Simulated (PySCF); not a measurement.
# The cost of calculations on SmH4

SmH4 has 5 atoms, and is taken here with a charge of −1 and with spin multiplicity 1. A run at the B3LYP level (53 basis functions) needed 1.4 s in PySCF, on 2 threads of an Arm Neoverse V1, building on an earlier run. Every run below took under ten seconds.

Neighbour distances: Sm–H 2.14 Å. Single points with forces, run with PySCF 2.14.0. Settings: Sm lcecp-1-SVP with ECP51, H def2-SVP (53 functions); density fitting; 5 f electrons in the core, outside the multiplicity; started from an earlier run. Each run used 2 threads of an Arm Neoverse V1.

| Method | Energy (hartree) | HOMO–LUMO gap (eV) | Wall time |
| --- | --- | --- | --- |
| TPSS | −37.09284 | 4.35 | 2.1 s |
| B3LYP | −37.10412 | 5.52 | 1.4 s |

No ratio is drawn from the two times, because of a start from an earlier run.

The B3LYP run was launched with `OMP_NUM_THREADS=2 python run.py`.

Each time is the wall time of a single run on a shared host, where other jobs can slow it. The results hold for the settings shown, and need not be converged.
